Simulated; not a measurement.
# The cost of calculations on Ir16F

The system is a supercell of composition Ir16F. A run at the r²SCAN level (17 atoms, 3×3×3 k mesh) needed 7.1 s, on 8 threads of an AMD EPYC 9R45 (Zen 5).

Cell: 17 atoms, edges of 6.703 Å, angles of 109.5°, 13.64 Å³ per atom. Single points with forces, run with an electronic-structure code. Settings: no spin polarisation. Hardware for each run: 8 threads of an AMD EPYC 9R45 (Zen 5).

| Method | Basis | k mesh | Gap (eV) | Largest force (eV/Å) | Wall time |
| --- | --- | --- | --- | --- | --- |
| PBE | PAW (an earlier set), 420 eV | 6×6×6 | none | 0.108 | 30 s |
| r²SCAN | PAW (an earlier set), 500 eV | 3×3×3 | none | 0.020 | 7.1 s |

No ratio is drawn from the two times, since the runs differ in settings.

The r²SCAN run was launched with `dft run input.yaml --threads 8 --pin off --max-ram 18841MiB --backend cpu --events-out ev --progress --plain --runs-dir out`.

Times are wall-clock times, each measured once on a shared host, where other jobs can slow it. The times of the program are those of a development build of December 2026. Results belong to these settings; their convergence is not shown here.
